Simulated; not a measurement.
# Timings for C2H4AlGe: HF and r²SCAN

C2H4AlGe has 8 atoms, and is taken here as neutral and with spin multiplicity 2. A run at the r²SCAN-D4/def2-SVP level (98 basis functions) finished in 7.8 s, on 2 threads of an Intel Xeon at 2.5 GHz (Skylake/Cascade Lake). Every run below took under ten seconds.

Neighbour distances include: Al–Ge 2.56 Å, Ge–C 1.99 Å, Al–C 1.97 Å, C–C 1.36 Å. Single points, run with an electronic-structure code. Settings: unrestricted. Hardware for each run: 2 threads of an Intel Xeon at 2.5 GHz (Skylake/Cascade Lake).

| Method | Basis | Energy (hartree) | Wall time | Notes |
| --- | --- | --- | --- | --- |
| r²SCAN-D4 | def2-SVP (98 functions) | −2397.47456 | 7.8 s | no search from other starts |
| HF | STO-3G (41 functions) | −2367.75889 | 3.6 s |  |

No cost ratio is given, since the runs differ in settings. ⟨S²⟩ of the unrestricted determinant reaches 1.12, against 0.75 for a pure spin state.

The r²SCAN-D4/def2-SVP run was launched with `dft run input.yaml --threads 2 --pin off --max-ram 4350MiB --events-out events.jsonl --progress --plain --runs-dir runs`.

Each time is the wall time of a single run on a shared host, where other jobs can slow it. The program was a development build of December 2026, and later builds may differ in speed. Unless noted, its times include a search for a lower state from other starts. The results hold for the settings shown, and need not be converged.
